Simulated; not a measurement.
# How long does r²SCAN take for BHO2?

BHO2 has 4 atoms, and is taken here as neutral and with spin multiplicity 1. A run at the r²SCAN-D4/def2-SVP level (47 basis functions) took 0.96 s, on 1 thread of an Arm Neoverse V1. Every run below took under ten seconds.

Neighbour distances: O–O 1.41 Å, B–O 1.27 Å, O–H 0.98 Å. Single points, computed with an electronic-structure code. Each one ran with 1 thread of an Arm Neoverse V1.

| Method | Basis | Energy (hartree) | Wall time | Notes |
| --- | --- | --- | --- | --- |
| r²SCAN-D4 | def2-SVP (47 functions) | −175.38699 | 0.96 s | no search from other starts |
| HF | STO-3G (16 functions) | −172.36513 | 0.06 s |  |

No ratio is drawn from the two times, since the runs differ in settings.

The r²SCAN-D4/def2-SVP run was launched with `dft run input.yaml --threads 1 --pin off --max-ram 2610MiB --events-out events.jsonl --progress --plain --runs-dir runs`.

Times are wall-clock times, each measured once on a shared host, where other jobs can slow it. The program was a development build of December 2026, and later builds may differ in speed. Unless noted, its times include a search for a lower state from other starts. The results hold for the settings shown, and need not be converged.
